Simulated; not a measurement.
# GaAlSbNH4: results and run times by method

GaAlSbNH4 has 8 atoms, and is taken here as neutral and with spin multiplicity 1. A run at the CCSD(T)/def2-SVP level (110 basis functions) finished in 17 s, on 2 threads of an Arm Neoverse V2. Every run below took under a minute.

Neighbour distances include: Al–Sb 2.72 Å, Sb–N 2.29 Å, Ga–N 2.00 Å, Al–N 1.93 Å. Single points, run with an electronic-structure code. Settings: core potential. Each run used 2 threads of an Arm Neoverse V2.
- MP2 (def2-TZVPP, 227 functions; 19 frozen orbitals): 9.6 s; energy −2462.12997 hartree, correlation energy −0.85918 hartree
- CCSD(T) (def2-SVP, 110 functions; 19 frozen orbitals): 17 s; energy −2461.47031 hartree, correlation energy −0.60789 hartree

No cost ratio is given, since the runs differ in settings.

Another geometry was used too. Neighbour distances include: Al–Sb 2.67 Å, Sb–N 2.31 Å, Ga–N 2.02 Å, Al–N 1.86 Å. Single point, computed with an electronic-structure code. Settings: def2-SVP (110 functions); no search from other starts; core potential. r²SCAN-D4 took 3.3 s on 2 threads of an Arm Neoverse V2. Result: energy −2464.38438 hartree, HOMO–LUMO gap 2.78 eV.

The CCSD(T)/def2-SVP run was launched with `dft run input.yaml --threads 2 --pin off --max-ram 4350MiB --events-out events.jsonl --progress --plain --runs-dir runs`.

Times are wall-clock times, each measured once on a host shared with other jobs, which makes it rough. The program was a development build of December 2026, and later builds may differ in speed. Unless noted, its times include a search for a lower state from other starts. The results hold for the settings shown, and need not be converged.
